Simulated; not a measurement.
# Li6N2: results and run times by method

Li6N2 has 8 atoms, and is taken here as neutral and with spin multiplicity 1. A run at the PBE0-D4/def2-TZVPD level (176 basis functions) took 2.2 s, on 4 threads of an Arm Neoverse V1, building on an earlier run. Every run below took under ten seconds.

Neighbour distances: Li–N 1.76 to 1.91 Å, Li–Li 2.21 to 3.00 Å. Single points, computed with an electronic-structure code. Settings: def2-TZVPD (176 functions); no search from other starts; started from an earlier run. Each run used 4 threads of an Arm Neoverse V1.

| Method | Energy (hartree) | HOMO–LUMO gap (eV) | Wall time |
| --- | --- | --- | --- |
| PBE-D4 | −154.44915 | 0.61 | 2.1 s |
| r²SCAN-D4 | −154.61101 | 0.88 | 3.3 s |
| PBE0-D4 | −154.44617 | 1.94 | 2.2 s |

No ratio to PBE-D4 is drawn for r²SCAN-D4 or PBE0-D4, because of a start from an earlier run.

The PBE0-D4 run was launched with `dft run in.yaml --threads 4 --pin off --events-out ev --progress --plain --max-ram 3916MiB`.

Times are wall-clock times, each measured once on a host shared with other jobs, which makes it rough. The times of the program are those of a development build of December 2026. The results hold for the settings shown, and need not be converged.
